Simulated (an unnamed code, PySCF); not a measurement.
# How long does RPA@PBE take for C8H12O8Si?

C8H12O8Si (SMILES CC(=O)O[Si](OC(C)=O)(OC(C)=O)OC(C)=O) has 29 atoms, and is taken here as neutral and with spin multiplicity 1. A run at the RPA@PBE/aug-cc-pVDZ level (503 basis functions) needed 30 s in the unnamed code, on 28 threads of an Arm Neoverse N1.

Neighbour distances: Si–O 1.66 Å, C–O 1.20 to 1.35 Å, C–C 1.49 Å, C–H 1.10 Å. NMR calculations, run with PySCF 2.14.0 (with in-house routines). Settings: pcSseg-1 (356 functions); density fitting. Hardware for each run: 2 threads of an Intel Xeon Platinum 8259CL (Cascade Lake).

| Method | Mean C shielding (ppm) | Mean H shielding (ppm) | HOMO–LUMO gap (eV) | Notes |
| --- | --- | --- | --- | --- |
| KT2 | 91.0 | 29.16 | 5.36 |  |
| PBE0 | 85.8 | 29.20 | 7.97 | also field gradients and fields on a grid |

Another geometry was used too. Neighbour distances: Si–O 1.64 Å, C–O 1.20 to 1.35 Å, C–C 1.49 Å, C–H 1.09 Å. Single point, run with the unnamed code. Settings: aug-cc-pVDZ (503 functions). RPA@PBE (21 frozen orbitals) took 30 s on 28 threads of an Arm Neoverse N1. Result: energy −1202.16987 hartree, correlation energy −4.17995 hartree.

The RPA@PBE/aug-cc-pVDZ run was launched with `dft run input.yaml --threads 28 --pin off --max-ram 55680MiB --events-out events.jsonl --progress --plain --runs-dir runs`.

Each time is the wall time of a single run, in some cases on a host shared with other jobs. The times of the unnamed code are those of a development build of December 2026. Unless noted, its times include a search for a lower state from other starts. The results hold for the settings shown, and need not be converged.
